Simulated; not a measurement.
# How long does r²SCAN take for C3H7LiZn?

C3H7LiZn has 12 atoms, and is taken here as neutral and with spin multiplicity 1. A run at the r²SCAN-D4/def2-SVP level (117 basis functions) finished in 2.4 s, on 2 threads of an Intel Xeon at 2.7 GHz. Every run below took under ten seconds.

Neighbour distances include: Li–Zn 2.61 Å, C–C 1.32 to 1.49 Å, Li–C 2.55 Å, C–H 1.08 to 1.09 Å. Single points, run with an electronic-structure code. Each one ran with 2 threads of an Intel Xeon at 2.7 GHz.

| Method | Basis | Energy (hartree) | Wall time | Notes |
| --- | --- | --- | --- | --- |
| r²SCAN-D4 | def2-SVP (117 functions) | −1904.91832 | 2.4 s | no search from other starts |
| HF | STO-3G (45 functions) | −1880.79449 | 1.8 s |  |

No ratio is drawn from the two times, since the runs differ in settings.

The r²SCAN-D4/def2-SVP run was launched with `dft run input.yaml --threads 2 --pin off --max-ram 4350MiB --events-out events.jsonl --progress --plain --runs-dir runs`.

Times are wall-clock times, each measured once on a shared host, where other jobs can slow it. The program was a development build of December 2026, and later builds may differ in speed. Unless noted, its times include a search for a lower state from other starts. The results hold for the settings shown, and need not be converged.
